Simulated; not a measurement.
# The cost of calculations on Mg32O31F

The system is a supercell of composition Mg32O31F. A run at the HSE06 level (64 atoms, 1×1×1 shifted k mesh) took 18 s, on one NVIDIA GB200 GPU and 8 threads of an Arm Neoverse V2. Every run below took under a minute.

Cell: 64 atoms, edges of 8.429 Å, angles of 90°, 9.36 Å³ per atom. Single point with forces, populations and analysis of states, computed with an electronic-structure code. Settings: plane waves to 420 eV with PAW; a 1×1×1 shifted k mesh; spin-polarised; symmetry off. HSE06 took 18 s on one NVIDIA GB200 GPU and 8 threads of an Arm Neoverse V2. Result: gap 0.44 eV, largest force 0.038 eV/Å, net moment 1.00 μB.

At one k point in this cell, the results of HSE06 may be off.

Starting cell: 64 atoms, edges of 8.429 Å, angles of 90°, 9.36 Å³ per atom. Its atoms' positions may differ from those above. Relaxation of the atoms, computed with an electronic-structure code. Further output: populations. Settings: plane waves to 420 eV with PAW; a 1×1×1 shifted k mesh; spin-polarised; symmetry off. PBEsol took 4.0 s on one NVIDIA GB200 GPU and 8 threads of an Arm Neoverse V2. Result: gap 0.07 eV, net moment 0.95 μB.

The HSE06 run was launched with `dft run in.yaml --threads 8 --pin off --max-ram 118750MiB --runs-dir r --events-out ev --progress --plain --backend cuda --devices 0, --max-vram 170GiB`.

Each time is the wall time of a single run on a shared host, where other jobs can slow it. Other jobs may have used the GPU too. The program was a development build of December 2026, and later builds may differ in speed. With spin, its times can include a search for a lower state. Gaps lie between the cell's highest filled and lowest empty level on the k mesh. The 1×1×1 mesh is coarse, and a denser one would cost more. The results hold for the settings shown, and need not be converged.
